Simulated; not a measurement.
How long does CCSD(T) take for CH6B3N5?

CH6B3N5 (SMILES N#CB1NBNBN1N) has 15 atoms, and is taken here as neutral and with spin multiplicity 1. A run at the CCSD(T)/def2-SVP level (156 basis functions) needed 4.3 min, on 2 threads of an AMD EPYC (Zen 3). Every run below took under five minutes.

Neighbour distances include: N–N 1.42 Å, C–N 1.16 Å, B–N 1.42 to 1.44 Å, B–C 1.56 Å. Single points, run with an electronic-structure code. Hardware for each run: 2 threads of an AMD EPYC (Zen 3).

Method   Basis                       Energy (hartree)  Correlation energy (hartree)  Wall time  Notes
MP2      def2-TZVPP (363 functions)  −389.47534        −1.43521                      55 s       9 frozen orbitals
CCSD(T)  def2-SVP (156 functions)    −388.86788        −1.26750                      4.3 min    9 frozen orbitals

No cost ratio is given, since the runs differ in settings.

Another geometry was used too. Neighbour distances include: N–N 1.42 Å, C–N 1.15 Å, B–N 1.41 to 1.42 Å, B–C 1.53 Å. Single point, computed with an electronic-structure code. Settings: def2-SVP (156 functions); no search from other starts. r²SCAN-D4 took 6.9 s on 2 threads of an AMD EPYC (Zen 3). Result: energy −389.72150 hartree, HOMO–LUMO gap 3.59 eV.

The CCSD(T)/def2-SVP run was launched with:
    dft run input.yaml --threads 2 --pin off --max-ram 5220MiB --events-out events.jsonl --progress --plain --runs-dir runs

Each time is the wall time of a single run on a shared host, where other jobs can slow it. The times of the program are those of a development build of December 2026. Unless noted, its times include a search for a lower state from other starts. The results hold for the settings shown, and need not be converged.
